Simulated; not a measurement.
C3H3BrF2: results and run times by method

C3H3BrF2 (SMILES FC(F)=CCBr) has 9 atoms, and is taken here as neutral and with spin multiplicity 1. A run at the CCSD(T)/def2-SVP level (117 basis functions) took 22 s, on 2 threads of an Intel Xeon.

Neighbour distances: C–Br 2.00 Å, C–F 1.31 to 1.32 Å, C–C 1.33 to 1.48 Å, C–H 1.09 to 1.10 Å. Single points, run with an electronic-structure code. Each run used 2 threads of an Intel Xeon.

Method   Basis                       Energy (hartree)  Correlation energy (hartree)  Wall time  Notes
MP2      def2-TZVPP (245 functions)  −2887.99751       −1.25189                      9.9 s      14 frozen orbitals
CCSD(T)  def2-SVP (117 functions)    −2887.09926       −1.05141                      22 s       14 frozen orbitals

No cost ratio is given, since the runs differ in settings.

Another geometry was used too. Neighbour distances: C–Br 1.97 Å, C–F 1.32 to 1.33 Å, C–C 1.32 to 1.48 Å, C–H 1.08 to 1.09 Å. Single point, run with an electronic-structure code. Settings: def2-SVP (117 functions); no search from other starts. r²SCAN-D4 took 2.0 s on 2 threads of an Intel Xeon. Result: energy −2889.22591 hartree.

The CCSD(T)/def2-SVP run was launched with:
    dft run input.yaml --threads 2 --pin off --max-ram 4350MiB --events-out events.jsonl --progress --plain --runs-dir runs

Times are wall-clock times, each measured once on a shared host, where other jobs can slow it. The program was a development build of December 2026, and later builds may differ in speed. Unless noted, its times include a search for a lower state from other starts. Results belong to these settings; their convergence is not shown here.
